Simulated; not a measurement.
# The cost of calculations on Sn8

Sn8 has 8 atoms, and is taken here as neutral and with spin multiplicity 3, which need not be its ground state. A run at the PBE0-D4/def2-SVP level (208 basis functions) took 13 s, on 4 threads of an AMD EPYC 9R45 (Zen 5). Every run below took under a minute.

Neighbour distances: Sn–Sn 2.90 to 3.30 Å. Single points, run with an electronic-structure code. Settings: def2-SVP (208 functions); unrestricted; no search from other starts; core potential. Each one ran with 4 threads of an AMD EPYC 9R45 (Zen 5).
- PBE-D4 (started from an earlier run): 4.4 s; energy −1714.75037 hartree
- revPBE-D4 (started from an earlier run): 4.6 s; energy −1715.13269 hartree
- PBE0-D4: 13 s; energy −1714.78456 hartree

No ratio to PBE-D4 is drawn for PBE0-D4, since the runs differ in settings.

The PBE0-D4 run was launched with `dft run in.yaml --threads 4 --pin off --events-out ev --progress --plain --max-ram 6963MiB`.

Times are wall-clock times, each measured once on a shared host, where other jobs can slow it. The times of the program are those of a development build of December 2026. Results belong to these settings; their convergence is not shown here.
